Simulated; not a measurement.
# Timings for C4H6F3P: HF and r²SCAN

C4H6F3P (SMILES CCPC(F)=C(F)F) has 14 atoms, and is taken here as neutral and with spin multiplicity 1. A run at the r²SCAN-D4/def2-SVP level (146 basis functions) took 2.0 s, on 4 threads of an Arm Neoverse V1. Every run below took under ten seconds.

Neighbour distances include: C–P 1.83 to 1.87 Å, C–F 1.33 to 1.35 Å, C–C 1.33 to 1.52 Å, P–H 1.40 Å. Single points, run with an electronic-structure code. Each run used 4 threads of an Arm Neoverse V1.

| Method | Basis | Energy (hartree) | Wall time | Notes |
| --- | --- | --- | --- | --- |
| r²SCAN-D4 | def2-SVP (146 functions) | −796.16682 | 2.0 s | no search from other starts |
| HF | STO-3G (50 functions) | −784.11788 | 0.20 s |  |

No cost ratio is given, since the runs differ in settings.

The r²SCAN-D4/def2-SVP run was launched with `dft run input.yaml --threads 4 --pin off --max-ram 7830MiB --events-out events.jsonl --progress --plain --runs-dir runs`.

Times are wall-clock times, each measured once on a shared host, where other jobs can slow it. The program was a development build of December 2026, and later builds may differ in speed. Unless noted, its times include a search for a lower state from other starts. The results hold for the settings shown, and need not be converged.
